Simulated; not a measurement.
# What PBE and CCSD(T) cost for CH3BBrFSi

CH3BBrFSi (SMILES F[Si]1(Br)BC1) has 8 atoms, and is taken here as neutral and with spin multiplicity 1. A run at the CCSD(T)/def2-TZVPP level (225 basis functions) needed 2.4 min, on 4 threads of an Arm Neoverse V1. Every run below took under five minutes.

Neighbour distances include: Si–Br 2.20 Å, Si–F 1.59 Å, Si–C 2.01 Å, B–Si 1.88 Å. Single points, run with an electronic-structure code. Each run used 4 threads of an Arm Neoverse V1.

| Method | Basis | Energy (hartree) | Correlation energy (hartree) | HOMO–LUMO gap (eV) | Dipole (D) | Wall time | Notes |
| --- | --- | --- | --- | --- | --- | --- | --- |
| PBE-D4 | def2-TZVPP (225 functions) | −3027.65917 | – | 3.65 | 0.88 | 2.4 s | also forces |
| r²SCAN-D4 | def2-TZVPP (225 functions) | −3028.25771 | – | 4.07 | 0.89 | 5.5 s | also forces |
| B3LYP-D4 | def2-TZVPP (225 functions) | −3028.43884 | – | 5.27 | 0.80 | 4.6 s | also forces |
| PBE0-D4 | def2-TZVPP (225 functions) | −3027.78368 | – | 5.64 | – | 3.0 s |  |
| ωB97X-V | def2-TZVPP (225 functions) | −3028.04015 | – | 10.03 | – | 8.0 s |  |
| B2PLYP | def2-TZVPP (225 functions) | −3027.75672 | – | – | – | 5.5 s | 17 frozen orbitals |
| MP2 | def2-QZVPP (420 functions) | −3026.54123 | −1.27434 | – | – | 20 s | 17 frozen orbitals |
| CCSD(T) | def2-TZVPP (225 functions) | −3026.17076 | −0.96982 | – | – | 2.4 min | 17 frozen orbitals |

At the same numerical settings on the same kind of machine, r²SCAN-D4/def2-TZVPP took about 2.3 times as long as PBE-D4/def2-TZVPP, and B3LYP-D4/def2-TZVPP about 1.9 times. No ratio to PBE-D4/def2-TZVPP is drawn for the other higher levels, since the runs differ in settings.

The CCSD(T)/def2-TZVPP run was launched with `dft run in.yaml --threads 4 --pin off --events-out ev --progress --plain --max-ram 10444MiB`.

Times are wall-clock times, each measured once on a host shared with other jobs, which makes it rough. The program was a development build of December 2026, and later builds may differ in speed. Unless noted, its times include a search for a lower state from other starts. Results belong to these settings; their convergence is not shown here.
